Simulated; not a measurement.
# What r²SCAN and CCSD(T) cost for B2H4O2

B2H4O2 (SMILES BOBO) has 8 atoms, and is taken here as neutral and with spin multiplicity 1. A run at the CCSD(T)/def2-TZVP level (148 basis functions) took 73 s, on 1 thread of an AMD EPYC (Zen 3).

Neighbour distances: B–O 1.34 to 1.37 Å, O–H 0.97 Å, B–H 1.22 Å. Single points, run with an electronic-structure code. Hardware for each run: 1 thread of an AMD EPYC (Zen 3).
- PBE0 (def2-TZVPD, 190 functions; also forces): 15 s; energy −202.51737 hartree, HOMO–LUMO gap 7.64 eV, dipole 1.80 D
- CCSD(T) (def2-TZVP, 148 functions; 4 frozen orbitals): 73 s; energy −202.35049 hartree, correlation energy −0.71175 hartree

No cost ratio is given, since the runs differ in settings.

Another geometry was used too. Neighbour distances: B–O 1.30 to 1.35 Å, O–H 0.96 Å, B–H 1.17 to 1.18 Å. Single point, computed with an electronic-structure code. Settings: def2-SVP (76 functions); no search from other starts. r²SCAN-D4 took 4.5 s on 1 thread of an AMD EPYC (Zen 3). Result: energy −202.40281 hartree.

The CCSD(T)/def2-TZVP run was launched with `dft run input.yaml --threads 1 --pin off --max-ram 2610MiB --events-out events.jsonl --progress --plain --runs-dir runs`.

Each time is the wall time of a single run on a host shared with other jobs, which makes it rough. The times of the program are those of a development build of December 2026. Unless noted, its times include a search for a lower state from other starts. The results hold for the settings shown, and need not be converged.
